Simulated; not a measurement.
# The cost of calculations on CH5PS

CH5PS has 8 atoms, and is taken here with a charge of +1 and with spin multiplicity 2. A run at the CCSD(T)/def2-TZVPP level (185 basis functions) took 10 min, on 2 threads of an Arm Neoverse V1.

Neighbour distances: P–S 2.11 Å, C–S 1.81 Å, P–H 1.42 Å, C–H 1.09 Å. Single points, run with an electronic-structure code. Settings: unrestricted. Each run used 2 threads of an Arm Neoverse V1.

| Method | Basis | Energy (hartree) | Correlation energy (hartree) | Wall time | Notes |
| --- | --- | --- | --- | --- | --- |
| PBE-D4 | def2-TZVPP (185 functions) | −779.98765 | – | 11 s |  |
| r²SCAN-D4 | def2-TZVPP (185 functions) | −780.29164 | – | 15 s |  |
| B3LYP-D4 | def2-TZVPP (185 functions) | −780.41867 | – | 11 s |  |
| PBE0-D4 | def2-TZVPP (185 functions) | −780.05436 | – | 9.0 s |  |
| ωB97M-V | def2-TZVPP (185 functions) | −780.28906 | – | 46 s |  |
| B2PLYP | def2-TZVPP (185 functions) | −780.07391 | – | 15 s | 11 frozen orbitals |
| MP2 | def2-QZVPP (347 functions) | −779.32449 | −0.50737 | 64 s | 11 frozen orbitals |
| CCSD(T) | def2-TZVPP (185 functions) | −779.34201 | −0.54835 | 10 min | 11 frozen orbitals |

No ratio to PBE-D4/def2-TZVPP is drawn for the higher levels, because of different settings or searches for a lower state.

The CCSD(T)/def2-TZVPP run was launched with `dft run in.yaml --threads 2 --pin off --events-out ev --progress --plain --max-ram 4352MiB`.

Times are wall-clock times, each measured once on a shared host, where other jobs can slow it. The program was a development build of December 2026, and later builds may differ in speed. Unless noted, its times include a search for a lower state from other starts. The results hold for the settings shown, and need not be converged.
